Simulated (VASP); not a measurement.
# How long does r²SCAN take for Cs3TlBr6?

The system is a crystal of composition Cs3TlBr6. A run at the r²SCAN+rVV10 level (10 atoms, 4×4×4 k mesh) finished in 26 min in VASP, with 1 MPI rank on an Intel Xeon.

Cell: 10 atoms, space group Fm-3m, edges of 8.523 Å, angles of 120°, 120° and 90°, 43.77 Å³ per atom. Single points with forces and stress, computed with VASP 6.6.1. Settings: a 4×4×4 k mesh; no spin polarisation. Each run used 1 MPI rank on an Intel Xeon.
- PBEsol (plane waves to 500 eV with PAW (Br, Cs_sv, Tl_d)): 5.3 min; gap 1.85 eV, pressure 0.0 GPa, largest force 0.007 eV/Å
- r²SCAN+rVV10 (plane waves to 550 eV with PAW (Br, Cs_sv, Tl_d); also fields on a grid): 26 min; gap 2.28 eV, pressure 0.1 GPa, largest force 0.003 eV/Å

No cost ratio is given, since the runs differ in settings. The time of r²SCAN+rVV10 includes a first step with PBE, which took 4.5 min.

Starting cell: 10 atoms, space group Fm-3m, edges of 8.522 Å, angles of 60°, 43.77 Å³ per atom. Relaxation of cell and atoms, computed with VASP 6.6.1. Settings: plane waves to 550 eV with PAW (Br, Cs_sv, Tl_d); a 4×4×4 k mesh; no spin polarisation. r²SCAN+rVV10 took 83 min with 1 MPI rank on an Intel Xeon. Result: relaxed volume 43.95 Å³/atom, gap 2.26 eV.

The time of r²SCAN+rVV10 includes a first relaxation with PBE, which took 14 min.

Each step of the r²SCAN+rVV10 (single point) run was launched with `mpirun -np 1 vasp_std > vasp.out`.

Each time is the wall time of a single run on a shared host, where other jobs can slow it. Gaps are read on the k mesh, which can miss the band edges. The results hold for the settings shown, and need not be converged.
